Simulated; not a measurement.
How long does PBE0 take for CH2AuFO?

CH2AuFO has 6 atoms, and is taken here as neutral and with spin multiplicity 3, which need not be its ground state. A run at the PBE0/def2-TZVPD level (178 basis functions) needed 1.7 min, on 1 thread of an Intel Xeon at 2.5 GHz (Skylake/Cascade Lake). Every run below took under five minutes.

Neighbour distances include: Au–O 2.27 Å, C–F 1.31 Å, C–O 1.19 Å, Au–H 1.55 Å. Single point, run with an electronic-structure code. Settings: def2-TZVPD (178 functions); unrestricted; core potential. PBE0 took 1.7 min on 1 thread of an Intel Xeon at 2.5 GHz (Skylake/Cascade Lake). Result: energy −349.81302 hartree.

Another geometry was used too. Neighbour distances include: Au–O 2.14 Å, C–F 1.34 Å, C–O 1.19 Å, Au–H 1.44 Å. Single point, computed with an electronic-structure code. Settings: def2-SVP (84 functions); unrestricted; no search from other starts; core potential. r²SCAN-D4 took 12 s on 1 thread of an Intel Xeon at 2.5 GHz (Skylake/Cascade Lake). Result: energy −349.72689 hartree.

A busy host probably lengthened the run of r²SCAN-D4.

The PBE0/def2-TZVPD run was launched with:
    dft run input.yaml --threads 1 --pin off --max-ram 2610MiB --events-out events.jsonl --progress --plain --runs-dir runs

Times are wall-clock times, each measured once on a host shared with other jobs, which makes it rough. The times of the program are those of a development build of December 2026. Unless noted, its times include a search for a lower state from other starts. The results hold for the settings shown, and need not be converged.
